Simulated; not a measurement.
# How long does CCSD(T) take for C3H2BS?

C3H2BS has 7 atoms, and is taken here with a charge of +1 and with spin multiplicity 1. A run at the CCSD(T)/def2-TZVPP level (194 basis functions) took 53 s, on 2 threads of an Arm Neoverse V2.

Neighbour distances include: C–S 1.93 Å, B–S 1.74 Å, C–C 1.25 to 1.45 Å, B–C 1.44 to 1.66 Å. Single points, run with an electronic-structure code. Settings: def2-TZVPP (194 functions). Each run used 2 threads of an Arm Neoverse V2.
- PBE-D4: 2.2 s; energy −537.84220 hartree
- r²SCAN-D4: 4.5 s; energy −538.07850 hartree
- B3LYP-D4: 2.9 s; energy −538.21448 hartree
- PBE0-D4: 2.8 s; energy −537.87805 hartree, HOMO–LUMO gap 4.75 eV
- ωB97M-V: 9.5 s; energy −538.12058 hartree
- CCSD(T) (9 frozen orbitals): 53 s; energy −537.39176 hartree, correlation energy −0.76957 hartree

On like hardware and at like settings, r²SCAN-D4 took about 2.0 times as long as PBE-D4, ωB97M-V about 4.3 times and CCSD(T) about 24 times.

The CCSD(T) run was launched with `dft run in.yaml --threads 2 --pin off --events-out ev --progress --plain --max-ram 4352MiB`.

Times are wall-clock times, each measured once on a host shared with other jobs, which makes it rough. The times of the program are those of a development build of December 2026. Unless noted, its times include a search for a lower state from other starts. The results hold for the settings shown, and need not be converged.
